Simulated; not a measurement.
# What PBEsol and HSE06 cost for Ca2Mg8Al14O32

The system is a supercell of composition Ca2Mg8Al14O32. A run at the HSE06 level (56 atoms, 1×1×1 shifted k mesh) needed 2.2 min, on 7 threads of an Arm Neoverse V2. Every run below took under five minutes.

Cell: 56 atoms, edges of 8.106 Å, angles of 90°, 9.51 Å³ per atom. Single point with forces, populations and analysis of states, computed with an electronic-structure code. Settings: plane waves to 420 eV with PAW; a 1×1×1 shifted k mesh; no spin polarisation; symmetry off. HSE06 took 2.2 min on 7 threads of an Arm Neoverse V2. Result: gap 0.37 eV, largest force 0.153 eV/Å.

At one k point in this cell, the results of HSE06 may be off.

Starting cell: 56 atoms, edges of 8.106 Å, angles of 90°, 9.51 Å³ per atom. Its atoms' positions may differ from those above. Relaxation of the atoms, run with an electronic-structure code. Further output: populations. Settings: plane waves to 420 eV with PAW; a 1×1×1 shifted k mesh; no spin polarisation; symmetry off. PBEsol took 21 s on 7 threads of an Arm Neoverse V2. Result: gap 0.04 eV.

The HSE06 run was launched with `dft run in.yaml --threads 7 --pin off --max-ram 13300MiB --runs-dir r --events-out ev --progress --plain`.

Times are wall-clock times, each measured once on a shared host, where other jobs can slow it. The program was a development build of December 2026, and later builds may differ in speed. Gaps lie between the cell's highest filled and lowest empty level on the k mesh. The 1×1×1 mesh is coarse, and a denser one would cost more. The results hold for the settings shown, and need not be converged.
